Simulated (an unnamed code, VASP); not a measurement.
What r²SCAN cost for BiP3Te

The system is a crystal of composition BiP3Te. A relaxation of cell and atoms at the r²SCAN+rVV10 level (5 atoms, 6×6×6 k mesh) needed 12 min in the unnamed code, on 2 threads of an Intel Xeon at 2.5 GHz (Skylake/Cascade Lake).

Starting cell: 5 atoms, space group R3m, edges of 5.801 Å, angles of 55.1°, 24.45 Å³ per atom. Relaxation of cell and atoms, computed with the unnamed code. Settings: plane waves to 500 eV with PAW; a 6×6×6 k mesh; no spin polarisation. r²SCAN+rVV10 took 12 min on 2 threads of an Intel Xeon at 2.5 GHz (Skylake/Cascade Lake). Result: relaxed volume 26.95 Å³/atom, no gap.

The cell is the same as at the start above. Single point with forces and stress, computed with VASP 6.6.1. Settings: plane waves to 500 eV with PAW (Bi_d, P, Te); a 4×4×4 k mesh; no spin polarisation; PBEsol. Result: no gap, pressure 0.0 GPa, largest force 0.023 eV/Å.

The r²SCAN+rVV10 run was launched with:
    dft run input.yaml --threads 2 --pin off --max-ram 2211MiB --backend cpu --events-out ev --progress --plain --runs-dir out

Each time is the wall time of a single run on a host shared with other jobs, which makes it rough. The times of the unnamed code are those of a development build of December 2026. The results hold for the settings shown, and need not be converged.
